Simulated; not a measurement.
C4H8O2 at 3 levels of theory: results, times and hardware

C4H8O2 (SMILES COC=COC) has 14 atoms, and is taken here as neutral and with spin multiplicity 1. A run at the CCSD(T)/def2-SVP level (124 basis functions) took 29 s, on 2 threads of an Arm Neoverse V2.

Neighbour distances: C–O 1.36 to 1.42 Å, C–C 1.36 Å, C–H 1.10 to 1.12 Å. Single points, run with an electronic-structure code. Hardware for each run: 2 threads of an Arm Neoverse V2.

Method   Basis                       Energy (hartree)  Correlation energy (hartree)  Wall time  Notes
MP2      def2-TZVPP (298 functions)  −307.05420        −1.14376                      11 s       6 frozen orbitals
CCSD(T)  def2-SVP (124 functions)    −306.56004        −1.00466                      29 s       6 frozen orbitals

No ratio is drawn from the two times, since the runs differ in settings.

Another geometry was used too. Neighbour distances: C–O 1.36 to 1.41 Å, C–C 1.33 Å, C–H 1.08 to 1.10 Å. Single point, computed with an electronic-structure code. Settings: def2-SVP (124 functions); no search from other starts. r²SCAN-D4 took 2.1 s on 2 threads of an Arm Neoverse V2. Result: energy −307.21973 hartree, HOMO–LUMO gap 5.29 eV.

The CCSD(T)/def2-SVP run was launched with:
    dft run input.yaml --threads 2 --pin off --max-ram 5220MiB --events-out events.jsonl --progress --plain --runs-dir runs

Each time is the wall time of a single run on a shared host, where other jobs can slow it. The program was a development build of December 2026, and later builds may differ in speed. Unless noted, its times include a search for a lower state from other starts. The results hold for the settings shown, and need not be converged.
